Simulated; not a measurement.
# The cost of calculations on C3H2OZn

C3H2OZn has 7 atoms, and is taken here as neutral and with spin multiplicity 1. A run at the r²SCAN-D4/def2-SVP level (97 basis functions) took 4.5 s, on 1 thread of an Intel Xeon at 2.5 GHz (Skylake/Cascade Lake). Every run below took under ten seconds.

Neighbour distances: Zn–C 2.23 Å, C–O 1.22 Å, C–C 1.23 to 1.40 Å, C–H 1.07 to 1.11 Å. Single points, run with an electronic-structure code. Hardware for each run: 1 thread of an Intel Xeon at 2.5 GHz (Skylake/Cascade Lake).

| Method | Basis | Energy (hartree) | Wall time | Notes |
| --- | --- | --- | --- | --- |
| r²SCAN-D4 | def2-SVP (97 functions) | −1969.49863 | 4.5 s | no search from other starts |
| HF | STO-3G (40 functions) | −1944.24438 | 7.8 s |  |

No ratio is drawn from the two times, since the runs differ in settings.

The r²SCAN-D4/def2-SVP run was launched with `dft run input.yaml --threads 1 --pin off --max-ram 2610MiB --events-out events.jsonl --progress --plain --runs-dir runs`.

Each time is the wall time of a single run on a shared host, where other jobs can slow it. The times of the program are those of a development build of December 2026. Unless noted, its times include a search for a lower state from other starts. Results belong to these settings; their convergence is not shown here.
